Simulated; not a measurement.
# The cost of calculations on C2H3

C2H3 has 5 atoms, and is taken here with a charge of +1 and with spin multiplicity 3, which need not be its ground state. A run at the PBE0/def2-TZVPD level (101 basis functions) finished in 10 s, on 1 thread of an Arm Neoverse V1. Every run below took under a minute.

Neighbour distances: C–C 1.22 Å, C–H 1.08 to 1.28 Å. Single point, run with an electronic-structure code. Settings: def2-TZVPD (101 functions); unrestricted. PBE0 took 10 s on 1 thread of an Arm Neoverse V1. Result: energy −77.29369 hartree.

Another geometry was used too. Neighbour distances: C–C 1.23 Å, C–H 1.07 to 1.31 Å. Single point, computed with an electronic-structure code. Settings: def2-SVP (43 functions); unrestricted; no search from other starts. r²SCAN-D4 took 3.6 s on 1 thread of an Arm Neoverse V1. Result: energy −77.26800 hartree.

The PBE0/def2-TZVPD run was launched with `dft run input.yaml --threads 1 --pin off --max-ram 2610MiB --events-out events.jsonl --progress --plain --runs-dir runs`.

Each time is the wall time of a single run on a shared host, where other jobs can slow it. The times of the program are those of a development build of December 2026. Unless noted, its times include a search for a lower state from other starts. The results hold for the settings shown, and need not be converged.
